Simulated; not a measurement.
PBr: results and run times by method

PBr has 2 atoms, and is taken here with a charge of −1 and with spin multiplicity 2. A run at the CCSDT(Q)/aug-cc-pVDZ level (63 basis functions) finished in 3.1 min, on 1 thread of an Intel Xeon at 2.5 GHz. Every run below took under five minutes.

Neighbour distances: P–Br 2.32 Å. Single points, computed with an electronic-structure code. Settings: aug-cc-pVDZ (63 functions); unrestricted. Hardware for each run: 1 thread of an Intel Xeon at 2.5 GHz.

Method    Energy (hartree)  Correlation energy (hartree)  Wall time  Notes
PBE       −2914.95755       –                             14 s
r²SCAN    −2915.45774       –                             27 s       also forces
HF        −2913.14381       –                             9.5 s
B3LYP     −2915.54915       –                             8.0 s
r²SCAN0   −2915.45380       –                             12 s
ωB97X-V   −2915.20438       –                             15 s
B2PLYP    −2914.93870       –                             7.5 s      19 frozen orbitals
RPA@PBE   −2913.51251       −0.39109                      21 s       19 frozen orbitals
CCSD(T)   −2913.40519       −0.26139                      85 s       19 frozen orbitals; also forces
CCSDT(Q)  −2913.40697       −0.26316                      3.1 min    19 frozen orbitals

No ratio to PBE is drawn for the higher levels, because of different settings or searches for a lower state. The highest filled level lies above zero in at least one run, where the extra charge is then held only by the finite basis. CCSDT(Q) lies 1.78 millihartree below CCSD(T).

The CCSDT(Q) run was launched with:
    dft run in.yaml --threads 1 --pin off --events-out ev --progress --plain --max-ram 2393MiB

Times are wall-clock times, each measured once on a shared host, where other jobs can slow it. The program was a development build of December 2026, and later builds may differ in speed. Unless noted, its times include a search for a lower state from other starts. The results hold for the settings shown, and need not be converged.
